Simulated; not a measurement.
# Timings for CH5GeNO2: BLYP, CCSD(T) and more

CH5GeNO2 (SMILES O=C[NH][GeH2][OH]) has 10 atoms, and is taken here as neutral and with spin multiplicity 1. A run at the CCSD(T)/def2-TZVPP level (242 basis functions) needed 53 s, on 4 threads of an Intel Xeon 6975P-C (Granite Rapids).

Neighbour distances include: Ge–O 1.77 Å, Ge–N 1.86 Å, C–O 1.21 Å, C–N 1.36 Å. Single points, computed with an electronic-structure code. Hardware for each run: 4 threads of an Intel Xeon 6975P-C (Granite Rapids).

| Method | Basis | Energy (hartree) | Correlation energy (hartree) | HOMO–LUMO gap (eV) | Dipole (D) | Wall time | Notes |
| --- | --- | --- | --- | --- | --- | --- | --- |
| BLYP-D4 | def2-TZVPP (242 functions) | −2323.48554 | – | 4.91 | – | 1.0 s |  |
| revPBE-D4 | def2-TZVPP (242 functions) | −2323.25374 | – | 4.95 | – | 1.0 s |  |
| B97M-V | def2-TZVPP (242 functions) | −2323.02780 | – | 5.68 | – | 4.0 s |  |
| r²SCAN-D4 | def2-TZVPP (242 functions) | −2323.33704 | – | 5.51 | 4.53 | 2.1 s | also forces |
| HSE06-D4 | def2-TZVPP (242 functions) | −2322.93020 | – | 6.75 | – | 1.9 s |  |
| PBE0-D4 | def2-TZVPP (242 functions) | −2322.94163 | – | 7.54 | – | 1.6 s |  |
| r²SCAN0-D4 | def2-TZVPP (242 functions) | −2323.27943 | – | 7.97 | – | 2.4 s |  |
| B2PLYP | def2-TZVPP (242 functions) | −2322.93046 | – | – | – | 3.0 s | 13 frozen orbitals |
| MP2 | def2-QZVPP (467 functions) | −2321.95153 | −1.41948 | – | – | 13 s | 13 frozen orbitals |
| RPA@PBE | def2-TZVPP (242 functions) | −2322.09190 | −1.69465 | – | – | 3.2 s | 13 frozen orbitals |
| CCSD(T) | def2-TZVPP (242 functions) | −2321.62950 | −1.15127 | – | – | 53 s | 13 frozen orbitals |

With matching settings and hardware, B2PLYP/def2-TZVPP took about 3.0 times as long as BLYP-D4/def2-TZVPP, RPA@PBE/def2-TZVPP about 3.2 times and CCSD(T)/def2-TZVPP about 53 times. No ratio to BLYP-D4/def2-TZVPP is drawn for r²SCAN-D4/def2-TZVPP or MP2/def2-QZVPP, since the runs differ in settings.

The CCSD(T)/def2-TZVPP run was launched with `dft run in.yaml --threads 4 --pin off --events-out ev --progress --plain --max-ram 10444MiB`.

Each time is the wall time of a single run on a shared host, where other jobs can slow it. The program was a development build of December 2026, and later builds may differ in speed. Unless noted, its times include a search for a lower state from other starts. The results hold for the settings shown, and need not be converged.
